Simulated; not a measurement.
What PBE and CCSD(T) cost for BNH4Te

BNH4Te (SMILES B[Te]N) has 7 atoms, and is taken here as neutral and with spin multiplicity 1. A run at the CCSD(T)/def2-TZVPP level (168 basis functions) needed 44 s, on 2 threads of an Arm Neoverse V2. Every run below took under a minute.

Neighbour distances: N–Te 2.05 Å, B–Te 2.08 Å, N–H 1.01 Å, B–H 1.19 Å. Single points, computed with an electronic-structure code. Settings: def2-TZVPP (168 functions); core potential. Each run used 2 threads of an Arm Neoverse V2.

Method     Energy (hartree)  Correlation energy (hartree)  HOMO–LUMO gap (eV)  Wall time  Notes
PBE-D4     −349.93387        –                             –                   1.5 s
r²SCAN-D4  −350.10406        –                             –                   2.7 s
B3LYP-D4   −350.15564        –                             –                   2.0 s
PBE0-D4    −349.95972        –                             5.48                2.0 s
ωB97M-V    −349.97577        –                             –                   7.0 s
CCSD(T)    −349.29204        −0.81396                      –                   44 s       6 frozen orbitals

With matching settings and hardware, r²SCAN-D4 took about 1.8 times as long as PBE-D4, ωB97M-V about 4.7 times and CCSD(T) about 29 times.

The CCSD(T) run was launched with:
    dft run in.yaml --threads 2 --pin off --events-out ev --progress --plain --max-ram 4352MiB

Times are wall-clock times, each measured once on a shared host, where other jobs can slow it. The times of the program are those of a development build of December 2026. Unless noted, its times include a search for a lower state from other starts. The results hold for the settings shown, and need not be converged.
